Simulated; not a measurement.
# How long does CCSD(T) take for GeSi2H8S?

GeSi2H8S (SMILES [SiH3][SiH2][GeH2][SH]) has 12 atoms, and is taken here as neutral and with spin multiplicity 1. A run at the CCSD(T)/def2-SVP level (126 basis functions) took 28 s, on 2 threads of an Intel Xeon at 2.5 GHz (Skylake/Cascade Lake). Every run below took under a minute.

Neighbour distances include: Ge–S 2.27 Å, Ge–Si 2.40 Å, Si–Si 2.35 Å, Ge–H 1.54 to 1.55 Å. Single points, run with an electronic-structure code. Each run used 2 threads of an Intel Xeon at 2.5 GHz (Skylake/Cascade Lake).

| Method | Basis | Energy (hartree) | Correlation energy (hartree) | Wall time | Notes |
| --- | --- | --- | --- | --- | --- |
| MP2 | def2-TZVPP (286 functions) | −3056.17166 | −0.69514 | 28 s | 24 frozen orbitals |
| CCSD(T) | def2-SVP (126 functions) | −3055.52210 | −0.65449 | 28 s | 24 frozen orbitals |

No cost ratio is given, since the runs differ in settings.

Another geometry was used too. Neighbour distances include: Ge–S 2.23 Å, Ge–Si 2.37 Å, Si–Si 2.32 Å, Ge–H 1.52 to 1.53 Å. Single point, computed with an electronic-structure code. Settings: def2-SVP (126 functions); no search from other starts. r²SCAN-D4 took 7.8 s on 2 threads of an Intel Xeon at 2.5 GHz (Skylake/Cascade Lake). Result: energy −3058.34904 hartree, HOMO–LUMO gap 5.03 eV.

The CCSD(T)/def2-SVP run was launched with `dft run input.yaml --threads 2 --pin off --max-ram 5220MiB --events-out events.jsonl --progress --plain --runs-dir runs`.

Times are wall-clock times, each measured once on a shared host, where other jobs can slow it. The program was a development build of December 2026, and later builds may differ in speed. Unless noted, its times include a search for a lower state from other starts. Results belong to these settings; their convergence is not shown here.
